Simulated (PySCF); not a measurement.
# The cost of calculations on C3H15MgN3

C3H15MgN3 has 22 atoms, and is taken here with a charge of +2 and with spin multiplicity 1. An NMR calculation at the PBE0/pcSseg-1 level (193 basis functions) finished in 20 s in PySCF, on 1 thread of an AMD EPYC 9R45 (Zen 5). Every run below took under a minute.

Neighbour distances include: Mg–N 2.16 Å, C–N 1.26 to 1.47 Å, Mg–H 1.55 Å, N–H 1.02 Å. No bond of normal length joins C2H11MgN2 and CH4N, which come within 45.88 Å. NMR calculations, run with PySCF 2.14.0 (with in-house routines). Settings: density fitting. Hardware for each run: 1 thread of an AMD EPYC 9R45 (Zen 5).
- KT3 (pcSseg-0, 94 functions; continuum solvent, acetonitrile): 6.8 s; mean C shielding 107.1 ppm, mean H shielding 28.78 ppm, HOMO–LUMO gap 2.92 eV
- PBE0 (pcSseg-1, 193 functions; also field gradients): 20 s; mean C shielding 101.2 ppm, mean H shielding 27.20 ppm, HOMO–LUMO gap 3.08 eV

No cost ratio is given, since the runs differ in settings.

Times are wall-clock times, each measured once on a shared host, where other jobs can slow it. The results hold for the settings shown, and need not be converged.
